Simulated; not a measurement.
# What B3LYP and ωB97X-V cost for C3H6AlF

C3H6AlF has 11 atoms, and is taken here with a charge of −1 and with spin multiplicity 2. A run at the ωB97X-V/pcseg-2 level (238 basis functions) finished in 30 s, on 4 threads of an Arm Neoverse V2. Every run below took under a minute.

Neighbour distances: Al–C 1.92 to 1.94 Å, C–F 1.39 Å, C–C 1.54 Å, C–H 1.09 to 1.10 Å. Single points, run with an electronic-structure code. Settings: unrestricted. Hardware for each run: 4 threads of an Arm Neoverse V2.
- B3LYP (6-31G, 61 functions; also forces): 4.8 s; energy −460.04908 hartree
- ωB97X-V (pcseg-2, 238 functions): 30 s; energy −460.10259 hartree

No cost ratio is given, since the runs differ in settings.

The ωB97X-V/pcseg-2 run was launched with `dft run in.yaml --threads 4 --pin off --events-out ev --progress --plain --max-ram 10444MiB`.

Times are wall-clock times, each measured once on a host shared with other jobs, which makes it rough. The program was a development build of December 2026, and later builds may differ in speed. Unless noted, its times include a search for a lower state from other starts. Results belong to these settings; their convergence is not shown here.
